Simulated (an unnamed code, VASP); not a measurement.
# The cost of calculations on NdCo2B2

The system is a crystal of composition NdCo2B2. A run at the r²SCAN level (5 atoms, 5×5×6 k mesh) needed 45 s in the unnamed code, on 2 threads of an Arm Neoverse V1.

Cell: 5 atoms, space group I4/mmm, edges of 5.494 Å, angles of 141.9°, 141.9° and 55°, 12.53 Å³ per atom. Single point with forces, stress, populations and fields on a grid, run with VASP 6.6.1. Settings: plane waves to 600 eV with PAW (B, Co, Nd); a 5×5×7 k mesh; spin-polarised; symmetry off; total moment held; PBE+U (U = 4.8 eV on Co, 6.3 eV on Nd), with 1 MPI rank on an Intel Xeon Platinum 8488C (Sapphire Rapids). Result: pressure 3.4 GPa, largest force 0.269 eV/Å, net moment 6.61 μB.

Another cell: 5 atoms, space group I4/mmm, edges of 5.614 Å, angles of 141.7°, 141.7° and 55.2°, 13.48 Å³ per atom. Single point with forces and stress, computed with the unnamed code. Settings: plane waves to 500 eV with PAW; a 5×5×6 k mesh; no spin polarisation. r²SCAN took 45 s on 2 threads of an Arm Neoverse V1. Result: no gap, pressure −23.6 GPa, largest force 2.296 eV/Å.

The forces show that the atoms are well away from equilibrium.

The r²SCAN run was launched with `dft run input.yaml --threads 2 --pin off --max-ram 5120MiB --backend cpu --events-out ev --progress --plain --runs-dir out`.

Each time is the wall time of a single run on a host shared with other jobs, which makes it rough. The times of the unnamed code are those of a development build of December 2026. Some runs may not have reached the lowest state. Results belong to these settings; their convergence is not shown here.
